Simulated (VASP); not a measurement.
# What PBE and r²SCAN cost for Ba2Tl3C

The system is a crystal of composition Ba2Tl3C. A run at the r²SCAN level (6 atoms, 12×12×4 k mesh) needed 34 min in VASP, with 1 MPI rank on an Intel Xeon (Emerald Rapids).

Cell: 6 atoms, space group P3m1, edges of 4.151, 4.151 and 12.854 Å, angles of 90°, 90° and 120°, 31.97 Å³ per atom. Single points with forces, stress and fields on a grid, run with VASP 6.6.1. Settings: a 12×12×4 k mesh; no spin polarisation.
- PBE (plane waves to 600 eV with PAW (Ba_sv, C, Tl_d)): 8.9 min with 1 MPI rank on an AMD EPYC (Zen 5); no gap, pressure 0.4 GPa, largest force 0.136 eV/Å
- r²SCAN (plane waves to 660 eV with PAW (Ba_sv, C, Tl_d)): 34 min with 1 MPI rank on an Intel Xeon (Emerald Rapids); no gap, pressure −0.5 GPa, largest force 0.194 eV/Å

No ratio is drawn from the two times, since the runs differ in hardware and settings. The time of r²SCAN includes a first step with PBE, which took 11 min.

Each step of the r²SCAN run was launched with `mpirun -np 1 vasp_std > vasp.out`.

Each time is the wall time of a single run on a shared host, where other jobs can slow it. Results belong to these settings; their convergence is not shown here.
